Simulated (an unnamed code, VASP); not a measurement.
How long does r²SCAN take for W14S27?

The system is a supercell of composition W14S27. A relaxation of the atoms at the r²SCAN level (41 atoms, 2×2×2 k mesh) finished in 99 s in the unnamed code, on 8 threads of an Intel Xeon 6975P-C (Granite Rapids).

Starting cell: 41 atoms, edges of 8.418, 8.418 and 13.067 Å, angles of 90°, 90° and 120°, 19.56 Å³ per atom. Relaxation of the atoms, run with the unnamed code. Further output: fields on a grid. Settings: plane waves to 500 eV with PAW; a 2×2×2 k mesh; no spin polarisation. r²SCAN took 99 s on 8 threads of an Intel Xeon 6975P-C (Granite Rapids). Result: gap 0.86 eV.

Another structure of this composition, at the start: 41 atoms, edges of 8.345, 8.345 and 12.145 Å, angles of 90°, 90° and 120°, 17.86 Å³ per atom. Relaxation of the atoms, run with VASP 6.6.1. Settings: plane waves to 520 eV with PAW (S, W_sv); a 2×2×2 k mesh; no spin polarisation; PBE-D3(BJ). Result: gap 0.64 eV.

The r²SCAN run was launched with:
    dft run input.yaml --threads 8 --pin off --max-ram 20480MiB --backend cpu --events-out ev --progress --plain --runs-dir out

Times are wall-clock times, each measured once on a shared host, where other jobs can slow it. The times of the unnamed code are those of a development build of December 2026. Gaps lie between the cell's highest filled and lowest empty level on the k mesh. The results hold for the settings shown, and need not be converged.
